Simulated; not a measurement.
# The cost of calculations on Zn6O6

Zn6O6 has 12 atoms, and is taken here as neutral and with spin multiplicity 1. A run at the CCSD(T)/def2-SVP level (270 basis functions) needed 10 s, on one NVIDIA H100 GPU and 2 threads of an AMD EPYC 7R13 (Zen 3), building on an earlier run. Every run below took under a minute.

Neighbour distances: Zn–Zn 2.63 to 2.99 Å, Zn–O 1.91 to 2.09 Å. Single points, run with an electronic-structure code. Each one ran with one NVIDIA H100 GPU and 2 threads of an AMD EPYC 7R13 (Zen 3).
- PBE-D4 (def2-TZVP, 474 functions; no search from other starts; density fitting; started from an earlier run; also forces): 4.8 s; energy −11126.12398 hartree, HOMO–LUMO gap 2.17 eV
- r²SCAN-D4 (def2-TZVP, 474 functions; no search from other starts; density fitting; started from an earlier run; also forces): 4.2 s; energy −11127.89258 hartree, HOMO–LUMO gap 2.66 eV
- PBE0-D3(BJ) (pcseg-2, 516 functions; density fitting; also forces): 35 s; energy −11126.40223 hartree
- MP2 (def2-TZVP, 474 functions; 60 frozen orbitals; no search from other starts; started from an earlier run): 4.7 s; energy −11120.35672 hartree, correlation energy −4.00207 hartree
- RPA@PBE (def2-TZVP, 474 functions; 60 frozen orbitals; no search from other starts; started from an earlier run): 6.5 s; energy −11121.28382 hartree, correlation energy −5.29824 hartree
- CCSD(T) (def2-SVP, 270 functions; 60 frozen orbitals; no search from other starts; started from an earlier run): 10 s; energy −11117.27682 hartree, correlation energy −2.91359 hartree

No ratio to PBE-D4/def2-TZVP is drawn for the higher levels, because of different settings or a start from an earlier run.

The CCSD(T)/def2-SVP run was launched with `dft run in.yaml --threads 2 --pin off --events-out ev --progress --plain --max-ram 22528MiB --backend cuda --devices 0, --max-vram 18GiB`.

Each time is the wall time of a single run on a host shared with other jobs, which makes it rough. Other jobs may have used the GPU too. The program was a development build of December 2026, and later builds may differ in speed. Unless noted, its times include a search for a lower state from other starts. The results hold for the settings shown, and need not be converged.
